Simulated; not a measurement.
# How long does HSE06 take for Al48GeN47?

The system is a supercell of composition Al48GeN47 with a charge of −1 per cell. A run at the HSE06 level (96 atoms, 1×1×1 shifted k mesh) finished in 27 s, on one NVIDIA GB300 GPU and 8 threads of an Arm Neoverse V2. Every run below took under a minute.

Cell: 96 atoms, edges of 9.341, 10.787 and 9.967 Å, angles of 90°, 10.46 Å³ per atom. Single points with forces, populations and analysis of states, run with an electronic-structure code. Settings: a 1×1×1 shifted k mesh; no spin polarisation; symmetry off.

| Method | Basis | Gap (eV) | Largest force (eV/Å) | Wall time | Hardware |
| --- | --- | --- | --- | --- | --- |
| PBE | PAW, 420 eV | 2.93 | 0.040 | 9.8 s | 1 × NVIDIA H100 + 4 threads, AMD EPYC 7R13 (Zen 3) |
| r²SCAN | PAW, 500 eV | 3.42 | 0.175 | 21 s | 1 × NVIDIA H100 + 4 threads, AMD EPYC 7R13 (Zen 3) |
| HSE06 | PAW, 420 eV | 3.98 | 0.072 | 27 s | 1 × NVIDIA GB300 + 8 threads, Arm Neoverse V2 |

No ratio to PBE is drawn for r²SCAN or HSE06, since the runs differ in hardware or settings. The gap is 1.05 eV wider with HSE06 than with PBE.

The r²SCAN run was launched with `dft run in.yaml --threads 4 --pin off --max-ram 61750MiB --runs-dir r --events-out ev --progress --plain --backend cuda --devices 0, --max-vram 37GiB`.

Times are wall-clock times, each measured once on a shared host, where other jobs can slow it. Other jobs may have used the GPU too. The program was a development build of December 2026, and later builds may differ in speed. Gaps lie between the cell's highest filled and lowest empty level on the k mesh. The results hold for the settings shown, and need not be converged.
